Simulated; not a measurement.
How long does HSE06 take for Pb33Se32?

The system is a supercell of composition Pb33Se32. A run at the HSE06 level (65 atoms, 1×1×1 shifted k mesh) finished in 59 s, on one NVIDIA GB200 GPU and 8 threads of an Arm Neoverse V2. Every run below took under five minutes.

Cell: 65 atoms, edges of 12.200 Å, angles of 90°, 27.94 Å³ per atom. Single point with forces, populations and analysis of states, computed with an electronic-structure code. Settings: plane waves to 420 eV with PAW; a 1×1×1 shifted k mesh; no spin polarisation; symmetry off. HSE06 took 59 s on one NVIDIA GB200 GPU and 8 threads of an Arm Neoverse V2. Result: gap 1.16 eV, largest force 0.188 eV/Å.

Starting cell: 65 atoms, edges of 12.200 Å, angles of 90°, 27.94 Å³ per atom. Its atoms' positions may differ from those above. Relaxation of the atoms, computed with an electronic-structure code. Further output: populations. Settings: plane waves to 420 eV with PAW; a 1×1×1 shifted k mesh; no spin polarisation; symmetry off. PBEsol took 11 s on one NVIDIA GB200 GPU and 8 threads of an Arm Neoverse V2. Result: gap 0.66 eV.

The HSE06 run was launched with:
    dft run in.yaml --threads 8 --pin off --max-ram 118750MiB --runs-dir r --events-out ev --progress --plain --backend cuda --devices 0, --max-vram 170GiB

Times are wall-clock times, each measured once on a host shared with other jobs, which makes it rough. Other jobs may have used the GPU too. The program was a development build of December 2026, and later builds may differ in speed. Gaps lie between the cell's highest filled and lowest empty level on the k mesh. The results hold for the settings shown, and need not be converged.
